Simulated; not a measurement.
Timings for As6: PBE, PBE0 and more

As6 has 6 atoms, and is taken here as neutral and with spin multiplicity 3, which need not be its ground state. A run at the PBE0-D4/def2-SVP level (192 basis functions) took 17 s, on 4 threads of an Arm Neoverse V2. Every run below took under a minute.

Neighbour distances: As–As 2.41 to 2.95 Å. Single points, computed with an electronic-structure code. Settings: def2-SVP (192 functions); unrestricted; no search from other starts. Each run used 4 threads of an Arm Neoverse V2.

Method   Energy (hartree)  Wall time  Notes
BLYP-D4  −13414.03095      6.0 s      started from an earlier run
PBE-D4   −13411.73311      6.5 s      started from an earlier run
PBE0-D4  −13412.09108      17 s

No ratio to PBE-D4 is drawn for PBE0-D4, since the runs differ in settings.

The PBE0-D4 run was launched with:
    dft run in.yaml --threads 4 --pin off --events-out ev --progress --plain --max-ram 4787MiB

Times are wall-clock times, each measured once on a host shared with other jobs, which makes it rough. The times of the program are those of a development build of December 2026. The results hold for the settings shown, and need not be converged.
